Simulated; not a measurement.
# The cost of calculations on C3H8B2S

C3H8B2S has 14 atoms, and is taken here with a charge of −1 and with spin multiplicity 2. A run at the LC-ωPBE/def2-SVP level (128 basis functions) needed 1.7 s, on 4 threads of an Intel Xeon 6975P-C (Granite Rapids). Every run below took under ten seconds.

Neighbour distances include: B–S 1.81 Å, C–C 0.98 Å, B–C 1.59 to 1.82 Å, B–B 1.61 Å. No bond of normal length joins C3H6B2S, H and H, which come within 1.42 Å. The geometry need not be a minimum. Single point, run with an electronic-structure code. Settings: def2-SVP (128 functions); unrestricted. LC-ωPBE took 1.7 s on 4 threads of an Intel Xeon 6975P-C (Granite Rapids). Result: energy −566.03735 hartree.

Another geometry was used too. Neighbour distances include: B–S 1.93 Å, C–C 1.47 Å, B–C 1.51 to 1.79 Å, B–B 1.51 Å. The geometry need not be a minimum. Single point with forces, run with an electronic-structure code. Settings: cc-pVTZ (296 functions); unrestricted. r²SCAN+rVV10 took 5.5 s on 4 threads of an Intel Xeon 6975P-C (Granite Rapids). Result: energy −566.81658 hartree.

The LC-ωPBE/def2-SVP run was launched with `dft run in.yaml --threads 4 --pin off --events-out ev --progress --plain --max-ram 10444MiB`.

Each time is the wall time of a single run on a host shared with other jobs, which makes it rough. The program was a development build of December 2026, and later builds may differ in speed. Unless noted, its times include a search for a lower state from other starts. Results belong to these settings; their convergence is not shown here.
